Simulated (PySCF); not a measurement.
C5H14Si3: results and run times by method

C5H14Si3 (SMILES C=C[SiH]1C[SiH2]C[SiH2]C1) has 22 atoms, and is taken here as neutral and with spin multiplicity 1. An NMR calculation at the B3LYP/pcSseg-1 level (227 basis functions) took 84 s in PySCF, on 1 thread of an Arm Neoverse N1. Every run below took under five minutes.

Neighbour distances: Si–C 1.87 to 1.89 Å, C–C 1.34 Å, Si–H 1.50 Å, C–H 1.10 to 1.11 Å. NMR calculations, computed with PySCF 2.14.0 (with in-house routines). Settings: pcSseg-1 (227 functions); density fitting. Each one ran with 1 thread of an Arm Neoverse N1.

Method  Mean C shielding (ppm)  Mean H shielding (ppm)  HOMO–LUMO gap (eV)  Wall time  Notes
B3LYP   125.7                   28.59                   6.97                84 s
PBE0    131.4                   28.34                   7.40                87 s       continuum solvent, tetrahydrofuran

No ratio is drawn from the two times, since the runs differ in settings.

Times are wall-clock times, each measured once on a shared host, where other jobs can slow it. Results belong to these settings; their convergence is not shown here.
